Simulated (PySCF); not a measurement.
# What B97-2 and PBE0 cost for C2HF4O3S

C2HF4O3S (SMILES O=S(=O)([O-])C(F)C(F)(F)F) has 11 atoms, and is taken here with a charge of −1 and with spin multiplicity 1. A TDDFT calculation at the PBE0/def2-SVPD level (236 basis functions) took 91 s in PySCF, on 1 thread of an Arm Neoverse N1. Every run below took under five minutes.

Neighbour distances include: S–O 1.44 to 1.45 Å, C–S 1.90 Å, C–F 1.33 to 1.38 Å, C–C 1.50 Å. TDDFT calculations with polarisability, computed with PySCF 2.14.0 (with in-house routines). Settings: density fitting. Each one ran with 1 thread of an Arm Neoverse N1.

| Method | Basis | Lowest singlet excitation (eV) | HOMO–LUMO gap (eV) | Wall time | Notes |
| --- | --- | --- | --- | --- | --- |
| B97-2 | aug-cc-pVDZ (243 functions) | 5.18 | 5.81 | 87 s | 6 singlets and 2 triplets |
| PBE0 | def2-SVPD (236 functions) | 6.12 | 7.08 | 91 s | 6 singlets and 2 triplets; also fields on a grid |

No ratio is drawn from the two times, since the runs differ in settings.

Each time is the wall time of a single run on a host shared with other jobs, which makes it rough. Results belong to these settings; their convergence is not shown here.
